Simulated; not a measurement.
The cost of calculations on C2H7AsO

C2H7AsO has 11 atoms, and is taken here as neutral and with spin multiplicity 3, which need not be its ground state. A run at the PBE0-D4/def2-TZVP level (183 basis functions) took 4.8 s, on 4 threads of an Arm Neoverse V1. Every run below took under ten seconds.

Neighbour distances include: As–O 1.82 Å, C–O 1.42 Å, C–C 1.51 Å, As–H 1.52 to 1.54 Å. Single points, run with an electronic-structure code. Settings: def2-TZVP (183 functions); unrestricted; no search from other starts. Hardware for each run: 4 threads of an Arm Neoverse V1.

Method     Energy (hartree)  Wall time  Notes
PBE-D4     −2390.89194       3.1 s      started from an earlier run
r²SCAN-D4  −2391.31704       7.5 s      started from an earlier run
PBE0-D4    −2390.96247       4.8 s

No ratio to PBE-D4 is drawn for r²SCAN-D4 or PBE0-D4, because of different settings or a start from an earlier run.

The PBE0-D4 run was launched with:
    dft run in.yaml --threads 4 --pin off --events-out ev --progress --plain --max-ram 3916MiB

Each time is the wall time of a single run on a host shared with other jobs, which makes it rough. The program was a development build of December 2026, and later builds may differ in speed. Results belong to these settings; their convergence is not shown here.
